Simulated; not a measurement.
# What PBE and CCSD(T) cost for BSi3

BSi3 has 4 atoms, and is taken here with a charge of −1 and with spin multiplicity 3, which need not be its ground state. A run at the CCSD(T)/def2-TZVPPD level (181 basis functions) took 37 s, on 2 threads of an Arm Neoverse V2, building on an earlier run. Every run below took under a minute.

Neighbour distances: Si–Si 2.33 Å, B–Si 1.90 to 2.23 Å. Single points, computed with an electronic-structure code. Settings: unrestricted; no search from other starts. Each run used 2 threads of an Arm Neoverse V2.

| Method | Basis | Energy (hartree) | Correlation energy (hartree) | Wall time | Notes |
| --- | --- | --- | --- | --- | --- |
| PBE-D4 | def2-TZVPD (166 functions) | −892.83028 | – | 4.1 s | started from an earlier run |
| revPBE-D4 | def2-TZVPD (166 functions) | −893.13568 | – | 4.7 s | started from an earlier run |
| r²SCAN-D4 | def2-TZVPD (166 functions) | −893.19865 | – | 10 s | started from an earlier run |
| HF | STO-3G (32 functions) | −880.77162 | – | 0.20 s |  |
| BHLYP-D4 | def2-TZVPD (166 functions) | −893.25997 | – | 9.5 s | started from an earlier run |
| PBE0-D4 | def2-TZVPD (166 functions) | −892.89736 | – | 5.5 s | started from an earlier run |
| ωB97X-V | def2-TZVPD (166 functions) | −893.10755 | – | 45 s | started from an earlier run |
| PBE-QIDH | def2-TZVPD (166 functions) | −892.61142 | – | 9.5 s | 16 frozen orbitals; started from an earlier run |
| MP2 | def2-TZVPD (166 functions) | −891.79822 | −0.40541 | 3.9 s | 16 frozen orbitals; started from an earlier run |
| RPA@PBE | def2-TZVPD (166 functions) | −892.06943 | −0.72750 | 6.0 s | 16 frozen orbitals; started from an earlier run |
| CCSD(T) | def2-TZVPPD (181 functions) | −891.87346 | −0.48048 | 37 s | 16 frozen orbitals; started from an earlier run |

No ratio to PBE-D4/def2-TZVPD is drawn for the higher levels, because of different settings or a start from an earlier run. The highest filled level lies above zero in at least one run, where the extra charge is then held only by the finite basis. ⟨S²⟩ of the unrestricted determinant reaches 2.44, against 2.00 for a pure spin state. The T1 diagnostic reaches 0.059, so coupled cluster is less dependable here than usual.

The CCSD(T)/def2-TZVPPD run was launched with `dft run in.yaml --threads 2 --pin off --events-out ev --progress --plain --max-ram 4352MiB`.

Each time is the wall time of a single run on a host shared with other jobs, which makes it rough. The times of the program are those of a development build of December 2026. Results belong to these settings; their convergence is not shown here.
